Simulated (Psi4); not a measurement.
# C2H3N2 at 3 levels of theory: results, times and hardware

C2H3N2 (SMILES [N]=CC=N) has 7 atoms, and is taken here as neutral and with spin multiplicity 2. A run at the CCSD/def2-SVPD level (104 basis functions) finished in 2.0 min in Psi4, on 1 thread of an Intel Xeon 6975P-C (Granite Rapids).

Neighbour distances: C–N 1.22 to 1.25 Å, C–C 1.49 Å, N–H 1.02 Å, C–H 1.09 to 1.10 Å. Single points, run with Psi4 1.11. Settings: def2-SVPD (104 functions); unrestricted. Hardware for each run: 1 thread of an Intel Xeon 6975P-C (Granite Rapids).
- DSD-PBEP86 (4 frozen orbitals; density fitting for correlation): 32 s; energy −186.90809 hartree
- MP3 (4 frozen orbitals): 21 s; energy −186.75631 hartree, correlation energy −0.57203 hartree
- CCSD (4 frozen orbitals): 2.0 min; energy −186.77960 hartree, correlation energy −0.59532 hartree

No ratio to DSD-PBEP86 is drawn for MP3 or CCSD, since the runs differ in settings. ⟨S²⟩ of the unrestricted determinant reaches 1.10, against 0.75 for a pure spin state. The T1 diagnostic reaches 0.063, so coupled cluster is less dependable here than usual.

The CCSD run was launched with `psi4 calc.inp calc.out -n 1`.

Times are wall-clock times, each measured once on a shared host, where other jobs can slow it. Results belong to these settings; their convergence is not shown here.
